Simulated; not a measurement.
# YHf31O63 at 3 levels of theory: results, times and hardware

The system is a supercell of composition YHf31O63 with a charge of +1 per cell. A run at the HSE06 level (95 atoms, 1×1×1 k mesh) took 29 s, on one NVIDIA H100 GPU and 4 threads of an AMD EPYC 7R13 (Zen 3).

Cell: 95 atoms, edges of 10.589, 11.438 and 10.203 Å, angles of 90°, 90° and 62.4°, 11.53 Å³ per atom. Single points with forces, run with an electronic-structure code. Settings: no spin polarisation. Each one ran with one NVIDIA H100 GPU and 4 threads of an AMD EPYC 7R13 (Zen 3).

| Method | Basis | k mesh | Gap (eV) | Largest force (eV/Å) | Wall time |
| --- | --- | --- | --- | --- | --- |
| PBE | PAW (an earlier set), 420 eV | 1×1×1 shifted | 3.71 | 0.035 | 3.2 s |
| r²SCAN | PAW (an earlier set), 500 eV | 1×1×1 | 4.06 | 0.222 | 4.1 s |
| HSE06 | PAW (an earlier set), 420 eV | 1×1×1 | 5.15 | 0.295 | 29 s |

No ratio to PBE is drawn for r²SCAN or HSE06, since the runs differ in settings.

Times are wall-clock times, each measured once on a host shared with other jobs, which makes it rough. Other jobs may have used the GPU too. The times of the program are those of a development build of December 2026. Gaps lie between the cell's highest filled and lowest empty level on the k mesh. The results hold for the settings shown, and need not be converged.
